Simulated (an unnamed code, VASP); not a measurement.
# What PBE and HSE06 cost for In4Sb3N

The system is a crystal of composition In4Sb3N. A run at the HSE06 level (8 atoms, 4×2×2 k mesh) needed 35 s in the unnamed code, on one NVIDIA H100 GPU and 2 threads of an AMD EPYC 7R13 (Zen 3).

Cell: 8 atoms, space group Amm2, edges of 4.287, 7.615 and 7.615 Å, angles of 70.7°, 90° and 90°, 29.33 Å³ per atom. Single points with forces, stress and bands on a path, run with the unnamed code. Settings: no spin polarisation.

| Method | Basis | k mesh | Gap (eV) | Pressure (GPa) | Largest force (eV/Å) | Wall time | Hardware | Notes |
| --- | --- | --- | --- | --- | --- | --- | --- | --- |
| PBE | PAW, 420 eV | 6×4×4 | none | 1.7 | 0.161 | 39 s | 2 threads, AMD EPYC 7R13 (Zen 3) | also fields on a grid |
| r²SCAN | PAW, 500 eV | 6×4×4 | none | 0.0 | 0.003 | 32 s | 2 threads, AMD EPYC 7R13 (Zen 3) |  |
| HSE06 | PAW, 420 eV | 4×2×2 | none | −0.3 | 0.195 | 35 s | 1 × NVIDIA H100 + 2 threads, AMD EPYC 7R13 (Zen 3) | also fields on a grid |

No ratio to PBE is drawn for r²SCAN or HSE06, since the runs differ in hardware or settings.

The cell is the same as above. Single points with forces and stress, computed with VASP 6.6.1. Settings: no spin polarisation.

| Method | Basis | k mesh | Gap (eV) | Pressure (GPa) | Largest force (eV/Å) | Notes |
| --- | --- | --- | --- | --- | --- | --- |
| PBE | PAW (In_d, N, Sb), 600 eV | 6×4×4 | none | 1.7 | 0.162 |  |
| r²SCAN | PAW (In_d, N, Sb), 660 eV | 6×4×4 | none | 0.1 | 0.024 |  |
| HSE06 | PAW (In_d, N, Sb), 520 eV | 4×2×2 | none | −0.7 | 0.189 | also fields on a grid |

Starting cell: 8 atoms, space group Amm2, edges of 4.336, 7.708 and 7.708 Å, angles of 70.6°, 90° and 90°, 30.36 Å³ per atom. Relaxation of cell and atoms, computed with the unnamed code. Further output: fields on a grid. Settings: plane waves to 500 eV with PAW; a 6×4×4 k mesh; no spin polarisation. r²SCAN took 2.5 min on 2 threads of an AMD EPYC 7R13 (Zen 3). Result: relaxed volume 29.33 Å³/atom, no gap.

The r²SCAN (unnamed code, relaxation) run was launched with `dft run input.yaml --threads 2 --pin off --max-ram 20275MiB --backend cpu --events-out ev --progress --plain --runs-dir out`.

Times are wall-clock times, each measured once on a shared host, where other jobs can slow it. Other jobs may have used the GPU too. The times of the unnamed code are those of a development build of December 2026. The results hold for the settings shown, and need not be converged.
